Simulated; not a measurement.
# The cost of calculations on C2H6BI

C2H6BI has 10 atoms, and is taken here with a charge of +1 and with spin multiplicity 2. A run at the PBE0-D4/def2-TZVP level (179 basis functions) finished in 2.6 s, on 4 threads of an Intel Xeon Platinum 8488C (Sapphire Rapids), building on an earlier run. Every run below took under ten seconds.

Neighbour distances: B–I 2.16 Å, B–C 1.56 Å, C–H 1.10 to 1.11 Å. Single points, computed with an electronic-structure code. Settings: def2-TZVP (179 functions); unrestricted; no search from other starts; core potential; started from an earlier run. Hardware for each run: 4 threads of an Intel Xeon Platinum 8488C (Sapphire Rapids).

| Method | Energy (hartree) | Wall time |
| --- | --- | --- |
| PBE-D4 | −401.95539 | 1.7 s |
| r²SCAN-D4 | −402.16815 | 2.9 s |
| PBE0-D4 | −401.99906 | 2.6 s |

No ratio to PBE-D4 is drawn for r²SCAN-D4 or PBE0-D4, because of a start from an earlier run.

The PBE0-D4 run was launched with `dft run in.yaml --threads 4 --pin off --events-out ev --progress --plain --max-ram 3916MiB`.

Each time is the wall time of a single run on a shared host, where other jobs can slow it. The times of the program are those of a development build of December 2026. The results hold for the settings shown, and need not be converged.
